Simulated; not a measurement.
# The cost of calculations on Sn2O

Sn2O has 3 atoms, and is taken here with a charge of +1 and with spin multiplicity 2. A run at the CCSD(T)/def2-TZVPP level (131 basis functions) took 36 s, on 2 threads of an Arm Neoverse V2, building on an earlier run. Every run below took under a minute.

Neighbour distances: Sn–Sn 2.87 Å, Sn–O 2.05 Å. Single points, run with an electronic-structure code. Settings: unrestricted; no search from other starts; core potential. Each one ran with 2 threads of an Arm Neoverse V2.

| Method | Basis | Energy (hartree) | Correlation energy (hartree) | Wall time | Notes |
| --- | --- | --- | --- | --- | --- |
| PBE-D4 | def2-TZVP (131 functions) | −503.58304 | – | 2.2 s | started from an earlier run |
| revPBE-D4 | def2-TZVP (131 functions) | −503.73794 | – | 2.2 s | started from an earlier run |
| B97M-V | def2-TZVP (131 functions) | −503.61834 | – | 9.0 s | started from an earlier run |
| r²SCAN-D4 | def2-TZVP (131 functions) | −503.77175 | – | 4.9 s | started from an earlier run |
| HF | def2-mTZVPP (96 functions) | −501.38745 | – | 0.90 s |  |
| HSE06-D4 | def2-TZVP (131 functions) | −503.57196 | – | 3.3 s | started from an earlier run |
| PBE0-D4 | def2-TZVP (131 functions) | −503.57736 | – | 3.0 s | started from an earlier run |
| r²SCAN0-D4 | def2-TZVP (131 functions) | −503.69110 | – | 6.5 s | started from an earlier run |
| PBE-QIDH | def2-TZVP (131 functions) | −503.16050 | – | 4.9 s | 9 frozen orbitals; started from an earlier run |
| CCSD(T) | def2-TZVPP (131 functions) | −502.22765 | −0.83107 | 36 s | 9 frozen orbitals; started from an earlier run |

No ratio to PBE-D4/def2-TZVP is drawn for the higher levels, because of different settings or a start from an earlier run.

The CCSD(T)/def2-TZVPP run was launched with `dft run in.yaml --threads 2 --pin off --events-out ev --progress --plain --max-ram 4352MiB`.

Times are wall-clock times, each measured once on a host shared with other jobs, which makes it rough. The program was a development build of December 2026, and later builds may differ in speed. Results belong to these settings; their convergence is not shown here.
